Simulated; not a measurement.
# C4H6NiO2 at 3 levels of theory: results, times and hardware

C4H6NiO2 has 13 atoms, and is taken here with a charge of −1 and with spin multiplicity 2. A run at the PBE0-D4/def2-TZVPD level (330 basis functions) finished in 50 s, on 4 threads of an Arm Neoverse N1. Every run below took under a minute.

Neighbour distances: Ni–C 1.77 to 1.98 Å, C–O 1.14 Å, C–H 1.10 Å. Single points, computed with an electronic-structure code. Settings: def2-TZVPD (330 functions); unrestricted; no search from other starts. Hardware for each run: 4 threads of an Arm Neoverse N1.

| Method | Energy (hartree) | Wall time | Notes |
| --- | --- | --- | --- |
| PBE-D4 | −1814.42012 | 18 s | started from an earlier run |
| r²SCAN-D4 | −1814.81922 | 37 s | started from an earlier run |
| PBE0-D4 | −1814.37236 | 50 s |  |

No ratio to PBE-D4 is drawn for r²SCAN-D4 or PBE0-D4, because of different settings or a start from an earlier run. The highest filled level lies above zero in at least one run, where the extra charge is then held only by the finite basis.

The PBE0-D4 run was launched with `dft run in.yaml --threads 4 --pin off --events-out ev --progress --plain --max-ram 4787MiB`.

Times are wall-clock times, each measured once on a host shared with other jobs, which makes it rough. The program was a development build of December 2026, and later builds may differ in speed. The results hold for the settings shown, and need not be converged.
